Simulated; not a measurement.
# CH5AlFNO: results and run times by method

CH5AlFNO (SMILES N[CH](F)[AlH][OH]) has 10 atoms, and is taken here as neutral and with spin multiplicity 1. A run at the CCSD(T)/def2-TZVPP level (236 basis functions) finished in 2.2 min, on 4 threads of an Arm Neoverse V1.

Neighbour distances include: Al–O 1.69 Å, Al–C 1.99 Å, C–F 1.44 Å, C–N 1.41 Å. Single points, run with an electronic-structure code. Each one ran with 4 threads of an Arm Neoverse V1.

| Method | Basis | Energy (hartree) | Correlation energy (hartree) | HOMO–LUMO gap (eV) | Dipole (D) | Wall time | Notes |
| --- | --- | --- | --- | --- | --- | --- | --- |
| PBE-D4 | def2-TZVPP (236 functions) | −513.10978 | – | 4.54 | 1.69 | 2.3 s | also forces |
| r²SCAN-D4 | def2-TZVPP (236 functions) | −513.37595 | – | 5.16 | 1.66 | 4.6 s | also forces |
| PBE0-D4 | def2-TZVPP (236 functions) | −513.13615 | – | 6.74 | – | 2.6 s |  |
| ωB97M-V | def2-TZVPP (236 functions) | −513.43109 | – | 10.61 | 1.62 | 10 s | also forces |
| ωB97X-V | def2-TZVPP (236 functions) | −513.40592 | – | 11.06 | – | 7.0 s |  |
| B2PLYP | def2-TZVPP (236 functions) | −513.23948 | – | – | – | 4.6 s | 9 frozen orbitals |
| MP2 | def2-QZVPP (448 functions) | −512.66606 | −1.02987 | – | – | 18 s | 9 frozen orbitals |
| CCSD(T) | def2-TZVPP (236 functions) | −512.62904 | −1.01276 | – | – | 2.2 min | 9 frozen orbitals |

At the same numerical settings on the same kind of machine, r²SCAN-D4/def2-TZVPP took about 2.0 times as long as PBE-D4/def2-TZVPP, and ωB97M-V/def2-TZVPP about 4.4 times. No ratio to PBE-D4/def2-TZVPP is drawn for the other higher levels, since the runs differ in settings.

The CCSD(T)/def2-TZVPP run was launched with `dft run in.yaml --threads 4 --pin off --events-out ev --progress --plain --max-ram 10444MiB`.

Each time is the wall time of a single run on a shared host, where other jobs can slow it. The program was a development build of December 2026, and later builds may differ in speed. Unless noted, its times include a search for a lower state from other starts. Results belong to these settings; their convergence is not shown here.
